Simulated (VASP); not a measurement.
# Timings for B27P26S: PBE and r²SCAN

The system is a supercell of composition B27P26S with a charge of +1 per cell. A run at the r²SCAN level (54 atoms, 3×3×3 k mesh) needed 43 min in VASP, with 1 MPI rank on an AMD EPYC (Zen 5).

Cell: 54 atoms, edges of 9.627 Å, angles of 60°, 11.68 Å³ per atom. Single points with forces and stress, computed with VASP 6.6.1. Settings: a 3×3×3 k mesh; no spin polarisation.

| Method | Basis | Largest force (eV/Å) | Wall time | Hardware | Notes |
| --- | --- | --- | --- | --- | --- |
| PBE | PAW (B, P, S), 420 eV | 0.056 | 9.7 min | 1 MPI rank, Intel Xeon | also fields on a grid |
| r²SCAN | PAW (B, P, S), 460 eV | 0.144 | 43 min | 1 MPI rank, AMD EPYC (Zen 5) | also field gradients |

No ratio is drawn from the two times, since the runs differ in hardware and settings. The time of r²SCAN includes a first step with PBE, which took 8.9 min.

Each step of the r²SCAN run was launched with `mpirun -np 1 vasp_std > vasp.out`.

Each time is the wall time of a single run on a shared host, where other jobs can slow it. Results belong to these settings; their convergence is not shown here.
